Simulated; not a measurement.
The cost of calculations on Zn36CO35

The system is a supercell of composition Zn36CO35 with a charge of −2 per cell. A run at the r²SCAN level (72 atoms, 2×2×2 shifted k mesh) needed 13 s, on one NVIDIA H100 GPU and 4 threads of an AMD EPYC 7R13 (Zen 3). Every run below took under a minute.

Cell: 72 atoms, edges of 9.840, 9.840 and 10.588 Å, angles of 90°, 90° and 120°, 12.33 Å³ per atom. Single points with forces, run with an electronic-structure code. Settings: spin-polarised; total moment held. Each one ran with one NVIDIA H100 GPU and 4 threads of an AMD EPYC 7R13 (Zen 3).

Method  Basis                         k mesh         Gap (eV)  Largest force (eV/Å)  Net moment (μB)  Wall time  Notes
PBE     PAW (an earlier set), 420 eV  1×1×1          0.25      0.030                 2.00             5.1 s      started from an earlier run
r²SCAN  PAW (an earlier set), 500 eV  2×2×2 shifted  none      1.030                 2.00             13 s

No ratio is drawn from the two times, since the runs differ in settings.

Times are wall-clock times, each measured once on a host shared with other jobs, which makes it rough. Other jobs may have used the GPU too. The program was a development build of December 2026, and later builds may differ in speed. With spin, its times can include a search for a lower state. Gaps lie between the cell's highest filled and lowest empty level on the k mesh. The 1×1×1 mesh is coarse, and a denser one would cost more. Results belong to these settings; their convergence is not shown here.
